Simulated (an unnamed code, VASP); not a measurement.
# How long does G₀W₀+BSE@PBEsol take for CsH?

The system is a crystal of composition CsH. A run at the G₀W₀+BSE@PBEsol level (2 atoms, 4×4×4 k mesh) took 6.0 min in VASP, with 1 MPI rank on an Intel Xeon Platinum 8259CL (Cascade Lake).

Cell: 2 atoms, space group Fm-3m, edges of 4.509 Å, angles of 60°, 32.40 Å³ per atom. Single points, computed with VASP 6.6.1. Settings: no spin polarisation.

| Method | Basis | k mesh | Gap (eV) | Lowest direct exciton (eV) | Pressure (GPa) | Correlation energy (eV/atom) | Wall time | Hardware | Notes |
| --- | --- | --- | --- | --- | --- | --- | --- | --- | --- |
| LDA | PAW (Cs_sv, H), 520 eV | 8×8×8 | 1.94 | – | −1.2 | – | 12 s | 1 MPI rank, Intel Xeon 6975P-C (Granite Rapids) |  |
| PBE | PAW (Cs_sv, H), 520 eV | 8×8×8 | 2.31 | – | 0.3 | – | 15 s | 1 MPI rank, AMD EPYC 9R45 (Zen 5) |  |
| r²SCAN | PAW (Cs_sv, H), 520 eV | 8×8×8 | 2.66 | – | 0.0 | – | 3.2 min | 1 MPI rank, Intel Xeon 6975P-C (Granite Rapids) |  |
| HSE06 | PAW (Cs_sv, H), 520 eV | 6×6×6 | 3.27 | – | 0.1 | – | 6.4 min | 4 MPI ranks, Intel Xeon 6975P-C (Granite Rapids) | PRECFOCK = Fast; also bands on a path |
| PBE0 | PAW (Cs_sv, H), 400 eV | 6×6×6 | 3.96 | – | 0.0 | – | 7.1 min | 1 MPI rank, Intel Xeon Platinum 8375C (Ice Lake) |  |
| RPA@PBE | PAW (Cs_sv_GW, H_GW), 400 eV | 4×4×4 | – | – | – | −6.487 | 31 min | 1 MPI rank, Intel Xeon Platinum 8488C (Sapphire Rapids) | response to 250 eV, extrapolated; PRECFOCK = Fast |
| G₀W₀@HSE06 | PAW (Cs_sv_GW, H_GW), 450 eV | 4×4×4 | 4.78 | – | – | – | 25 min | 1 MPI rank, Intel Xeon Platinum 8488C (Sapphire Rapids) | 152 bands; screening to 100 eV; PRECFOCK = Fast |
| QSGW@PBEsol | PAW (Cs_sv_GW, H_GW), 500 eV | 4×4×4 | 5.52 | – | – | – | 46 min | 1 MPI rank, Intel Xeon Platinum 8488C (Sapphire Rapids) | 275 bands; screening to 150 eV; 4 iterations; PRECFOCK = Fast |
| evGW₀@PBEsol | PAW (Cs_sv_GW, H_GW), 450 eV | 4×4×4 | 4.60 | – | – | – | 8.9 min | 1 MPI rank, Intel Xeon Platinum 8259CL (Cascade Lake) | 91 bands; screening to 100 eV; 4 iterations; PRECFOCK = Fast |
| G₀W₀+BSE@PBEsol | PAW (Cs_sv_GW, H_GW), 450 eV | 4×4×4 | 4.18 | 3.29 | – | – | 6.0 min | 1 MPI rank, Intel Xeon Platinum 8259CL (Cascade Lake) | 198 bands; screening to 120 eV; BSE over 4 filled and 6 empty bands; PRECFOCK = Fast in GW |

No ratio to PBE is drawn for the higher levels, since the runs differ in hardware and settings. The gap is 0.35 eV wider with r²SCAN than with PBE. The 4.78 eV of G₀W₀@HSE06 is a quasiparticle gap; its starting point has 3.29 eV. The exciton of G₀W₀+BSE@PBEsol is to be compared with that run's direct quasiparticle gap of 4.18 eV. The times of r²SCAN, HSE06 and PBE0 include a first step with PBE, which took 46 s, 4.4 s and 7.8 s. Of the 6.0 min for G₀W₀+BSE@PBEsol, the GW step itself took 4.1 min and the BSE step took 39 s.

Another cell: 2 atoms, space group Fm-3m, edges of 4.510 Å, angles of 60°, 32.44 Å³ per atom. Single points, run with the unnamed code. Settings: no spin polarisation.

| Method | Basis | k mesh | Gap (eV) | Pressure (GPa) | Correlation energy (eV/atom) | Notes |
| --- | --- | --- | --- | --- | --- | --- |
| PBE | PAW, 420 eV | 6×6×6 | 2.33 | 0.3 | – | also forces and stress |
| r²SCAN | PAW, 500 eV | 6×6×6 | 2.68 | 0.0 | – | also forces, stress and fields on a grid |
| HF | PAW, 420 eV | 6×6×6 | 9.33 | 1.9 | – | also forces, stress and bands on a path |
| HSE06 | PAW, 420 eV | 6×6×6 | 3.26 | 0.1 | – | also forces, stress and bands on a path |
| RPA@PBE | norm-conserving potentials, 980 eV | 4×4×4 | – | – | −6.794 | response to 480 eV, extrapolated |
| G₀W₀@PBE | PAW, 420 eV | 6×6×6 | 4.26 | – | – | 480 empty bands; screening to 220 eV; contour deformation |

No ratio to PBE is drawn for the higher levels, since the runs differ in hardware or settings. The gap is 0.93 eV wider with HSE06 than with PBE. The 4.26 eV of G₀W₀@PBE is a quasiparticle gap; its starting point has 2.33 eV.

Starting cell: 2 atoms, space group Fm-3m, edges of 4.509 Å, angles of 60°, 32.40 Å³ per atom. Relaxations of cell and atoms, computed with VASP 6.6.1. Settings: plane waves to 600 eV with PAW (Cs_sv, H); no spin polarisation.

| Method | k mesh | Relaxed volume (Å³/atom) | Gap (eV) | Wall time | Hardware | Notes |
| --- | --- | --- | --- | --- | --- | --- |
| PBE | 8×8×8 | 33.42 | 2.35 | 44 s | 1 MPI rank, Intel Xeon Platinum 8259CL (Cascade Lake) |  |
| r²SCAN | 6×6×6 | 32.65 | 2.67 | 1.7 min | 1 MPI rank, Intel Xeon Platinum 8259CL (Cascade Lake) |  |
| HSE06 | 6×6×6 | 33.00 | 3.29 | 3.6 min | 4 MPI ranks, Intel Xeon 6975P-C (Granite Rapids) | PRECFOCK = Fast |

No ratio to PBE is drawn for r²SCAN or HSE06, since the runs differ in hardware or settings. The time of HSE06 includes a first step with PBE, which took 3.6 s.

Each step of the G₀W₀+BSE@PBEsol run was launched with `mpirun -np 1 vasp_std > vasp.out`.

Times are wall-clock times, each measured once on a host shared with other jobs, which makes it rough. Gaps are read on the k mesh, which can miss the band edges. Results belong to these settings; their convergence is not shown here.
